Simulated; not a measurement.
# What PBE and PBE0 cost for Cu2H2

Cu2H2 has 4 atoms, and is taken here with a charge of −1 and with spin multiplicity 2. A run at the PBE0-D4/def2-TZVPD level (114 basis functions) needed 3.5 s, on 4 threads of an Arm Neoverse V1.

Neighbour distances: Cu–Cu 2.15 Å, Cu–H 1.75 Å. Single points, run with an electronic-structure code. Settings: def2-TZVPD (114 functions); unrestricted. Each one ran with 4 threads of an Arm Neoverse V1.

| Method | Energy (hartree) | Wall time | Notes |
| --- | --- | --- | --- |
| PBE-D4 | −3281.76738 | 1.6 s | no search from other starts; started from an earlier run |
| r²SCAN-D4 | −3282.22369 | 3.9 s | no search from other starts; started from an earlier run |
| PBE0-D4 | −3281.74797 | 3.5 s |  |

No ratio to PBE-D4 is drawn for r²SCAN-D4 or PBE0-D4, because of different settings or a start from an earlier run. The highest filled level lies above zero in at least one run, where the extra charge is then held only by the finite basis.

The PBE0-D4 run was launched with `dft run in.yaml --threads 4 --pin off --events-out ev --progress --plain --max-ram 3916MiB`.

Times are wall-clock times, each measured once on a host shared with other jobs, which makes it rough. The program was a development build of December 2026, and later builds may differ in speed. Unless noted, its times include a search for a lower state from other starts. The results hold for the settings shown, and need not be converged.
